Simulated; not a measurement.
# Timings for C4H6O2: PBE, CCSD(T) and more

C4H6O2 (SMILES C=C=C(O)CO) has 12 atoms, and is taken here as neutral and with spin multiplicity 1. A run at the CCSD(T)/def2-TZVPP level (270 basis functions) took 4.1 min, on 4 threads of an Arm Neoverse V2. Every run below took under five minutes.

Neighbour distances: C–O 1.37 to 1.41 Å, C–C 1.30 to 1.50 Å, O–H 0.96 Å, C–H 1.09 to 1.10 Å. Single points, run with an electronic-structure code. Hardware for each run: 4 threads of an Arm Neoverse V2.

| Method | Basis | Energy (hartree) | Correlation energy (hartree) | HOMO–LUMO gap (eV) | Dipole (D) | Wall time | Notes |
| --- | --- | --- | --- | --- | --- | --- | --- |
| PBE-D4 | def2-TZVPP (270 functions) | −306.18185 | – | 4.19 | 2.02 | 2.4 s | also forces |
| r²SCAN-D4 | def2-TZVPP (270 functions) | −306.36810 | – | 4.65 | 2.07 | 4.1 s | also forces |
| PBE0-D4 | def2-TZVPP (270 functions) | −306.19085 | – | 6.42 | – | 2.4 s |  |
| ωB97M-V | def2-TZVPP (270 functions) | −306.42010 | – | 10.64 | 2.19 | 9.5 s | also forces |
| ωB97X-V | def2-TZVPP (270 functions) | −306.43408 | – | 10.94 | – | 6.5 s |  |
| B2PLYP | def2-TZVPP (270 functions) | −306.29586 | – | – | – | 5.5 s | 6 frozen orbitals |
| MP2 | def2-QZVPP (522 functions) | −305.94657 | −1.19538 | – | – | 27 s | 6 frozen orbitals |
| CCSD(T) | def2-TZVPP (270 functions) | −305.93331 | −1.19582 | – | – | 4.1 min | 6 frozen orbitals |

With matching settings and hardware, r²SCAN-D4/def2-TZVPP took about 1.7 times as long as PBE-D4/def2-TZVPP, and ωB97M-V/def2-TZVPP about 4.0 times. No ratio to PBE-D4/def2-TZVPP is drawn for the other higher levels, since the runs differ in settings.

The CCSD(T)/def2-TZVPP run was launched with `dft run in.yaml --threads 4 --pin off --events-out ev --progress --plain --max-ram 10444MiB`.

Times are wall-clock times, each measured once on a shared host, where other jobs can slow it. The program was a development build of December 2026, and later builds may differ in speed. Unless noted, its times include a search for a lower state from other starts. Results belong to these settings; their convergence is not shown here.
